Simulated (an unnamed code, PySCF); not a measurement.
# What r²SCAN and CCSD(T) cost for C2H8BNO

C2H8BNO (SMILES CNBOC) has 13 atoms, and is taken here as neutral and with spin multiplicity 1. A run at the CCSD(T)/def2-SVP level (110 basis functions) took 9.3 s in the unnamed code, on 2 threads of an Intel Xeon at 2.7 GHz.

Neighbour distances include: C–O 1.41 Å, C–N 1.44 Å, B–O 1.37 Å, B–N 1.40 Å. Single points, run with the unnamed code. Each one ran with 2 threads of an Intel Xeon at 2.7 GHz.
- MP2 (def2-TZVPP, 267 functions; 5 frozen orbitals): 6.0 s; energy −235.45982 hartree, correlation energy −0.89937 hartree
- CCSD(T) (def2-SVP, 110 functions; 5 frozen orbitals): 9.3 s; energy −235.09202 hartree, correlation energy −0.79975 hartree

No cost ratio is given, since the runs differ in settings.

Another geometry was used too. Neighbour distances include: C–O 1.40 Å, C–N 1.44 Å, B–O 1.37 Å, B–N 1.41 Å. NMR calculation, run with PySCF 2.14.0 (with in-house routines). Settings: pcSseg-1 (125 functions); density fitting; PBE0. Result: mean C shielding 143.0 ppm, mean H shielding 28.13 ppm, HOMO–LUMO gap 8.49 eV.

Another geometry was used too. Neighbour distances include: C–O 1.40 Å, C–N 1.44 Å, B–O 1.36 Å, B–N 1.39 Å. Single point, computed with the unnamed code. Settings: def2-SVP (110 functions); no search from other starts. r²SCAN-D4 took 1.8 s on 2 threads of an Intel Xeon at 2.7 GHz. Result: energy −235.60765 hartree.

The CCSD(T)/def2-SVP run was launched with `dft run input.yaml --threads 2 --pin off --max-ram 4350MiB --events-out events.jsonl --progress --plain --runs-dir runs`.

Times are wall-clock times, each measured once on a host shared with other jobs, which makes it rough. The unnamed code was a development build of December 2026, and later builds may differ in speed. Unless noted, its times include a search for a lower state from other starts. The results hold for the settings shown, and need not be converged.
